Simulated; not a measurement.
[The picture that belongs here is missing.]

The picture shows: MgSn. Valence charge density (pseudo) and ELF along straight lines between neighbouring atoms. Thin, pale parts lie inside the atomic spheres.

Space group P4/mmm.

Method: DFT PBE, scalar-relativistic, plane waves, PAW.

Core electrons are frozen (PAW), so the fields are smoothed inside the atomic spheres.

The calculation's input:

```
crystal:
  lattice:
    - [3.3286541055, 0.0, 0.0]
    - [0.0, 3.3286541055, 0.0]
    - [0.0, 0.0, 4.3616339685]
  atoms:
    - { symbol: Mg, position: [0.0, 0.0, 0.0] }
    - { symbol: Sn, position: [0.5, 0.5, 0.5] }
basis:
  ecutwfc: 420
kpoints:
  mp_grid: { grid: [12, 12, 10] }
hamiltonian:
  xc: pbe
scf:
  occupations: { method: gaussian, width: 0.1 }
output:
  forces: true
  stress: true
  eigenvalues: true
```

Below, planes, directions and counts refer to the conventional cell (a = 3.33 Å, b = 3.33 Å, c = 4.36 Å, α = 90.00°, β = 90.00°, γ = 90.00°).

Question: Compare the contacts.

Answer: Mg–Mg (3.33 Å): ρ at the midpoint is about 0.08 e/Å³; the ELF is about 0.35 at the midpoint.
Sn–Sn (3.33 Å): the density is about 0.16 e/Å³ at the midpoint; the ELF is about 0.35 at the midpoint.
Mg–Sn (3.21 Å): ρ is about 0.14 e/Å³ halfway, with its minimum of 0.11 e/Å³ about 1.2 Å from Mg; the ELF peaks at about 0.50 in the valence shell of Sn, 1.5 Å from its nucleus, and is about 0.50 at the midpoint.

A run of the PBE single point behind this (2 atoms in its input) took 8 s of wall time on one thread (processor not recorded). The program was a development build.
